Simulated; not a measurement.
# How long does CCSD(T) take for BSi2SbH6?

BSi2SbH6 (SMILES B1[SiH2][SbH][SiH2]1) has 10 atoms, and is taken here as neutral and with spin multiplicity 1. A run at the CCSD(T)/def2-SVP level (106 basis functions) needed 8.1 s, on 2 threads of an Intel Xeon 6975P-C (Granite Rapids). Every run below took under ten seconds.

Neighbour distances include: Si–Sb 2.68 Å, B–Si 1.95 Å, Sb–H 1.72 Å, Si–H 1.49 Å. Single points, computed with an electronic-structure code. Settings: core potential. Each run used 2 threads of an Intel Xeon 6975P-C (Granite Rapids).
- PBE0 (def2-TZVPD, 233 functions; also forces): 7.5 s; energy −847.42811 hartree, HOMO–LUMO gap 5.36 eV, dipole 0.47 D
- MP2 (def2-TZVPP, 249 functions; 15 frozen orbitals): 8.1 s; energy −846.00663 hartree, correlation energy −0.70966 hartree
- CCSD(T) (def2-SVP, 106 functions; 15 frozen orbitals): 8.1 s; energy −845.54484 hartree, correlation energy −0.48618 hartree

No ratio to PBE0/def2-TZVPD is drawn for MP2/def2-TZVPP or CCSD(T)/def2-SVP, since the runs differ in settings.

Another geometry was used too. Neighbour distances include: Si–Sb 2.66 Å, B–Si 1.92 Å, Sb–H 1.72 Å, Si–H 1.47 Å. Single point, computed with an electronic-structure code. Settings: def2-SVP (106 functions); no search from other starts; core potential. r²SCAN-D4 took 1.5 s on 2 threads of an Intel Xeon 6975P-C (Granite Rapids). Result: energy −847.48825 hartree, HOMO–LUMO gap 3.92 eV.

The CCSD(T)/def2-SVP run was launched with `dft run input.yaml --threads 2 --pin off --max-ram 4350MiB --events-out events.jsonl --progress --plain --runs-dir runs`.

Each time is the wall time of a single run on a shared host, where other jobs can slow it. The program was a development build of December 2026, and later builds may differ in speed. Unless noted, its times include a search for a lower state from other starts. Results belong to these settings; their convergence is not shown here.
